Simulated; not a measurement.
# CH7BSi2: results and run times by method

CH7BSi2 (SMILES [SiH3][SiH]1BC1) has 11 atoms, and is taken here as neutral and with spin multiplicity 1. A run at the CCSD(T)/def2-TZVPP level (244 basis functions) needed 6.4 min, on 2 threads of an Arm Neoverse V2. Every run below took under ten minutes.

Neighbour distances include: Si–Si 2.32 Å, Si–C 2.04 Å, B–Si 1.92 Å, B–C 1.49 Å. Single points, computed with an electronic-structure code. Each run used 2 threads of an Arm Neoverse V2.

| Method | Basis | Energy (hartree) | Correlation energy (hartree) | HOMO–LUMO gap (eV) | Dipole (D) | Wall time | Notes |
| --- | --- | --- | --- | --- | --- | --- | --- |
| LDA | def2-TZVPP (244 functions) | −643.09725 | – | 3.16 | – | 1.7 s |  |
| BLYP-D4 | def2-TZVPP (244 functions) | −646.08373 | – | 3.29 | – | 2.8 s |  |
| B97M-V | def2-TZVPP (244 functions) | −645.98673 | – | 3.72 | – | 14 s |  |
| r²SCAN-D4 | def2-TZVPP (244 functions) | −646.02102 | – | 3.68 | 0.81 | 6.0 s | also forces |
| HSE06-D4 | def2-TZVPP (244 functions) | −645.77227 | – | 4.39 | – | 4.1 s |  |
| LC-ωPBE | def2-TZVPP (244 functions) | −645.88076 | – | 9.88 | – | 3.5 s |  |
| PBE0-D4 | def2-TZVPP (244 functions) | −645.79085 | – | 5.16 | – | 3.8 s |  |
| B2PLYP | def2-TZVPP (244 functions) | −645.80100 | – | – | – | 7.0 s | 12 frozen orbitals |
| MP2 | def2-QZVPP (464 functions) | −645.02816 | −0.55616 | – | – | 26 s | 12 frozen orbitals |
| RPA@PBE | def2-TZVPP (244 functions) | −645.37132 | −0.97193 | – | – | 6.0 s | 12 frozen orbitals |
| CCSD(T) | def2-TZVPP (244 functions) | −645.05606 | −0.60461 | – | – | 6.4 min | 12 frozen orbitals |

With matching settings and hardware, B2PLYP/def2-TZVPP took about 4.1 times as long as LDA/def2-TZVPP, RPA@PBE/def2-TZVPP about 3.5 times and CCSD(T)/def2-TZVPP about 220 times. No ratio to LDA/def2-TZVPP is drawn for r²SCAN-D4/def2-TZVPP or MP2/def2-QZVPP, since the runs differ in settings.

Neighbour distances at the start include: Si–Si 2.17 Å, Si–C 1.81 Å, B–Si 2.02 Å, B–C 1.49 Å. Geometry optimisations, computed with an electronic-structure code.

| Method | Basis | Energy (hartree) | Dipole (D) | Wall time | Hardware | Notes |
| --- | --- | --- | --- | --- | --- | --- |
| PBE-D4 | def2-SVP (99 functions) | −645.44353 | 0.91 | 25 s | 2 threads, Arm Neoverse V2 |  |
| r²SCAN-D4 | STO-3G (35 functions) | −638.49984 | 0.63 | 45 s | 1 thread, AMD EPYC 9R45 (Zen 5) | unrestricted |
| CAM-B3LYP | def2-SVP (99 functions) | −645.79586 | 0.76 | 59 s | 2 threads, Arm Neoverse V1 |  |

No ratio to PBE-D4/def2-SVP is drawn for r²SCAN-D4/STO-3G or CAM-B3LYP/def2-SVP, since the runs differ in hardware and settings.

The CCSD(T)/def2-TZVPP run was launched with `dft run in.yaml --threads 2 --pin off --events-out ev --progress --plain --max-ram 4352MiB`.

Times are wall-clock times, each measured once on a shared host, where other jobs can slow it. The times of the program are those of a development build of December 2026. Unless noted, its times include a search for a lower state from other starts. The results hold for the settings shown, and need not be converged.
